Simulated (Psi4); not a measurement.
C3HO at 5 levels of theory: results, times and hardware

C3HO (SMILES [C]#CC=O) has 5 atoms, and is taken here as neutral and with spin multiplicity 4, which need not be its ground state. A run at the MP2/def2-SVPD level (91 basis functions) needed 4.8 s in Psi4, on 1 thread of an Intel Xeon 6975P-C (Granite Rapids). Every run below took under five minutes.

Neighbour distances: C–O 1.19 Å, C–C 1.20 to 1.43 Å, C–H 1.11 Å. Single points, run with Psi4 1.11. Settings: unrestricted.

Method      Basis                     Energy (hartree)  Correlation energy (hartree)  Dipole (D)  Wall time  Hardware                                               Notes
HF          def2-SVPD (91 functions)  −188.64872        –                             1.00        4.5 s      1 thread, Intel Xeon 6975P-C (Granite Rapids)          also forces
B3LYP       6-31G* (62 functions)     −189.80107        –                             1.47        19 s       1 thread, Intel Xeon Platinum 8488C (Sapphire Rapids)  Cartesian functions; also forces
HSE06       def2-SVPD (91 functions)  −189.47614        –                             1.34        66 s       1 thread, Intel Xeon Platinum 8488C (Sapphire Rapids)
DSD-PBEP86  def2-SVPD (91 functions)  −189.28365        –                             –           29 s       1 thread, Intel Xeon Platinum 8488C (Sapphire Rapids)  4 frozen orbitals; density fitting for correlation
MP2         def2-SVPD (91 functions)  −189.10206        −0.45334                      –           4.8 s      1 thread, Intel Xeon 6975P-C (Granite Rapids)          4 frozen orbitals

No ratio to HF/def2-SVPD is drawn for the higher levels, since the runs differ in hardware or settings. ⟨S²⟩ of the unrestricted determinant reaches 4.13, against 3.75 for a pure spin state.

The MP2/def2-SVPD run was launched with:
    python run.py

Each time is the wall time of a single run on a shared host, where other jobs can slow it. The results hold for the settings shown, and need not be converged.
